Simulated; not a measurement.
# Ga4: results and run times by method

Ga4 has 4 atoms, and is taken here with a charge of +1 and with spin multiplicity 2. A run at the CCSD(T)/def2-SVP level (128 basis functions) needed 62 s, on 4 threads of an Arm Neoverse V2, building on an earlier run. Every run below took under five minutes.

Neighbour distances: Ga–Ga 2.41 Å. No bond of normal length joins Ga, Ga2 and Ga, which come within 3.25 Å. Single points, run with an electronic-structure code. Settings: unrestricted; no search from other starts; started from an earlier run. Each one ran with 4 threads of an Arm Neoverse V2.

| Method | Basis | Energy (hartree) | Correlation energy (hartree) | Wall time | Notes |
| --- | --- | --- | --- | --- | --- |
| LDA | def2-TZVP (192 functions) | −7687.08446 | – | 2.2 s |  |
| PBE-D4 | def2-TZVP (192 functions) | −7698.04243 | – | 5.0 s | also forces |
| r²SCAN-D4 | def2-TZVP (192 functions) | −7699.12318 | – | 37 s |  |
| BHLYP-D4 | def2-TZVP (192 functions) | −7699.09445 | – | 17 s |  |
| PBE0-D4 | def2-TZVP (192 functions) | −7698.17368 | – | 15 s |  |
| CCSD(T) | def2-SVP (128 functions) | −7692.55706 | −0.78036 | 62 s | 36 frozen orbitals |

No ratio to PBE-D4/def2-TZVP is drawn for the higher levels, since the runs differ in settings. ⟨S²⟩ of the unrestricted determinant reaches 1.47, against 0.75 for a pure spin state. The T1 diagnostic reaches 0.048, so coupled cluster is less dependable here than usual.

The CCSD(T)/def2-SVP run was launched with `dft run in.yaml --threads 4 --pin off --events-out ev --progress --plain --max-ram 4787MiB`.

Times are wall-clock times, each measured once on a shared host, where other jobs can slow it. The times of the program are those of a development build of December 2026. The results hold for the settings shown, and need not be converged.
